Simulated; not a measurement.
# C4H9N at 3 levels of theory: results, times and hardware

C4H9N (SMILES CC1(N)CC1) has 14 atoms, and is taken here as neutral and with spin multiplicity 1. A run at the CCSD(T)/def2-SVP level (115 basis functions) needed 6.3 s, on 2 threads of an AMD EPYC 9R45 (Zen 5). Every run below took under ten seconds.

Neighbour distances: C–N 1.44 Å, C–C 1.49 to 1.51 Å, N–H 1.02 Å, C–H 1.09 to 1.10 Å. Single points, computed with an electronic-structure code. Hardware for each run: 2 threads of an AMD EPYC 9R45 (Zen 5).
- MP2 (def2-TZVPP, 281 functions; 5 frozen orbitals): 3.6 s; energy −212.10467 hartree, correlation energy −0.90229 hartree
- CCSD(T) (def2-SVP, 115 functions; 5 frozen orbitals): 6.3 s; energy −211.78747 hartree, correlation energy −0.81783 hartree

No cost ratio is given, since the runs differ in settings.

Another geometry was used too. Neighbour distances: C–N 1.44 Å, C–C 1.50 to 1.51 Å, N–H 1.01 to 1.02 Å, C–H 1.08 to 1.09 Å. Single point, computed with an electronic-structure code. Settings: def2-SVP (115 functions); no search from other starts. r²SCAN-D4 took 0.99 s on 2 threads of an AMD EPYC 9R45 (Zen 5). Result: energy −212.27255 hartree, HOMO–LUMO gap 6.65 eV.

The CCSD(T)/def2-SVP run was launched with `dft run input.yaml --threads 2 --pin off --max-ram 5220MiB --events-out events.jsonl --progress --plain --runs-dir runs`.

Each time is the wall time of a single run on a host shared with other jobs, which makes it rough. The program was a development build of December 2026, and later builds may differ in speed. Unless noted, its times include a search for a lower state from other starts. Results belong to these settings; their convergence is not shown here.
